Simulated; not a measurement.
# C5H6Cl2O: results and run times by method

C5H6Cl2O (SMILES O=C=C(Cl)CCCCl) has 14 atoms, and is taken here as neutral and with spin multiplicity 1. A run at the r²SCAN-D4/def2-SVP level (150 basis functions) took 2.6 s, on 4 threads of an Arm Neoverse V1. Every run below took under ten seconds.

Neighbour distances: C–Cl 1.76 to 1.79 Å, C–O 1.16 Å, C–C 1.30 to 1.53 Å, C–H 1.09 Å. Single points, computed with an electronic-structure code. Each one ran with 4 threads of an Arm Neoverse V1.

| Method | Basis | Energy (hartree) | Wall time | Notes |
| --- | --- | --- | --- | --- |
| r²SCAN-D4 | def2-SVP (150 functions) | −1189.02999 | 2.6 s | no search from other starts |
| HF | STO-3G (54 functions) | −1173.46240 | 0.26 s |  |

No ratio is drawn from the two times, since the runs differ in settings.

The r²SCAN-D4/def2-SVP run was launched with `dft run input.yaml --threads 4 --pin off --max-ram 7830MiB --events-out events.jsonl --progress --plain --runs-dir runs`.

Each time is the wall time of a single run on a host shared with other jobs, which makes it rough. The program was a development build of December 2026, and later builds may differ in speed. Unless noted, its times include a search for a lower state from other starts. Results belong to these settings; their convergence is not shown here.
